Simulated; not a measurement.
# The cost of calculations on CBP

CBP has 3 atoms, and is taken here as neutral and with spin multiplicity 3, which need not be its ground state. A run at the CCSD(T)/def2-QZVPP level (184 basis functions) needed 60 s, on 4 threads of an Arm Neoverse V2. Every run below took under five minutes.

Neighbour distances: C–P 1.55 Å, B–C 1.53 Å. Single points, run with an electronic-structure code. Settings: unrestricted.

| Method | Basis | Energy (hartree) | Correlation energy (hartree) | Wall time | Hardware | Notes |
| --- | --- | --- | --- | --- | --- | --- |
| BLYP | def2-QZVPP (184 functions) | −404.14326 | – | 20 s | 1 thread, Arm Neoverse V2 |  |
| PBE | def2-QZVPP (184 functions) | −403.90928 | – | 6.5 s | 1 thread, Arm Neoverse V2 |  |
| B97M-V | def2-QZVPP (184 functions) | −404.07611 | – | 66 s | 1 thread, Arm Neoverse V2 |  |
| r²SCAN | def2-QZVPP (184 functions) | −404.09162 | – | 15 s | 1 thread, Arm Neoverse V2 |  |
| HF | def2-QZVPP (184 functions) | −403.17277 | – | 26 s | 1 thread, Arm Neoverse V2 |  |
| B3LYP | def2-QZVPP (184 functions) | −404.17280 | – | 9.5 s | 1 thread, Arm Neoverse V2 |  |
| PBE0 | def2-QZVPP (184 functions) | −403.93489 | – | 6.5 s | 1 thread, Arm Neoverse V2 |  |
| ωB97M-V | def2-QZVPP (184 functions) | −404.10109 | – | 19 s | 1 thread, Arm Neoverse V2 |  |
| B2PLYP | def2-QZVPP (184 functions) | −403.97562 | – | 26 s | 1 thread, Arm Neoverse V2 | 7 frozen orbitals |
| CCSD(T) | def2-TZVPP (104 functions) | −403.52062 | −0.35955 | 13 s | 1 × NVIDIA H100 + 2 threads, AMD EPYC 7R13 (Zen 3) | 7 frozen orbitals |
| CCSD(T) | def2-QZVPP (184 functions) | −403.55207 | −0.37930 | 60 s | 4 threads, Arm Neoverse V2 | 7 frozen orbitals |

No ratio to PBE/def2-QZVPP is drawn for the higher levels, because of different hardware or settings or searches for a lower state. ⟨S²⟩ of the unrestricted determinant reaches 2.44, against 2.00 for a pure spin state. The T1 diagnostic reaches 0.071, so coupled cluster is less dependable here than usual.

The CCSD(T)/def2-QZVPP run was launched with `dft run in.yaml --threads 4 --pin off --events-out ev --progress --plain --max-ram 9574MiB`.

Each time is the wall time of a single run on a host shared with other jobs, which makes it rough. Other jobs may have used the GPU too. The program was a development build of December 2026, and later builds may differ in speed. Unless noted, its times include a search for a lower state from other starts. The results hold for the settings shown, and need not be converged.
